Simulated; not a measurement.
# Ga64O97 at 3 levels of theory: results, times and hardware

The system is a supercell of composition Ga64O97. A run at the HSE06 level (161 atoms, 1×1×1 k mesh) needed 31 s, on one NVIDIA H100 GPU and 4 threads of an AMD EPYC 7R13 (Zen 3). Every run below took under a minute.

Cell: 161 atoms, edges of 12.456, 12.333 and 11.754 Å, angles of 90°, 103.7° and 90°, 10.90 Å³ per atom. Single points with forces, run with an electronic-structure code. Settings: no spin polarisation. Each one ran with one NVIDIA H100 GPU and 4 threads of an AMD EPYC 7R13 (Zen 3).

| Method | Basis | k mesh | Gap (eV) | Largest force (eV/Å) | Wall time |
| --- | --- | --- | --- | --- | --- |
| PBE | PAW (an earlier set), 420 eV | 1×1×1 shifted | 2.26 | 0.026 | 4.1 s |
| r²SCAN | PAW (an earlier set), 500 eV | 1×1×1 | 2.11 | 0.363 | 3.7 s |
| HSE06 | PAW (an earlier set), 420 eV | 1×1×1 | 3.32 | 1.057 | 31 s |

No ratio to PBE is drawn for r²SCAN or HSE06, since the runs differ in settings.

Each time is the wall time of a single run on a shared host, where other jobs can slow it. Other jobs may have used the GPU too. The program was a development build of December 2026, and later builds may differ in speed. Gaps lie between the cell's highest filled and lowest empty level on the k mesh. Results belong to these settings; their convergence is not shown here.
